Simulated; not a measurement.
# Hf7RuO16 at 3 levels of theory: results, times and hardware

The system is a supercell of composition Hf7RuO16. A run at the HSE06 level (24 atoms, 1×1×1 shifted k mesh) finished in 52 s, on one NVIDIA H100 GPU and 2 threads of an AMD EPYC 7R13 (Zen 3), building on an earlier run. Every run below took under a minute.

Cell: 24 atoms, edges of 7.471, 6.784 and 7.336 Å, angles of 63.8°, 65.7° and 61.7°, 11.83 Å³ per atom. Single points with forces, computed with an electronic-structure code. Settings: a 1×1×1 shifted k mesh; spin-polarised; total moment held. Hardware for each run: one NVIDIA H100 GPU and 2 threads of an AMD EPYC 7R13 (Zen 3).

| Method | Basis | Gap (eV) | Largest force (eV/Å) | Net moment (μB) | Wall time | Notes |
| --- | --- | --- | --- | --- | --- | --- |
| PBE | PAW (an earlier set), 550 eV | 0.43 | 0.031 | 2.00 | 15 s |  |
| r²SCAN | PAW (an earlier set), 500 eV | 0.85 | 0.178 | 2.00 | 18 s |  |
| HSE06 | PAW (an earlier set), 420 eV | 2.44 | 0.553 | 2.00 | 52 s | started from an earlier run; also populations, field gradients and analysis of states |

No ratio to PBE is drawn for r²SCAN or HSE06, since the runs differ in settings.

Times are wall-clock times, each measured once on a shared host, where other jobs can slow it. Other jobs may have used the GPU too. The times of the program are those of a development build of December 2026. With spin, its times can include a search for a lower state. Gaps lie between the cell's highest filled and lowest empty level on the k mesh. The 1×1×1 mesh is coarse, and a denser one would cost more. The results hold for the settings shown, and need not be converged.
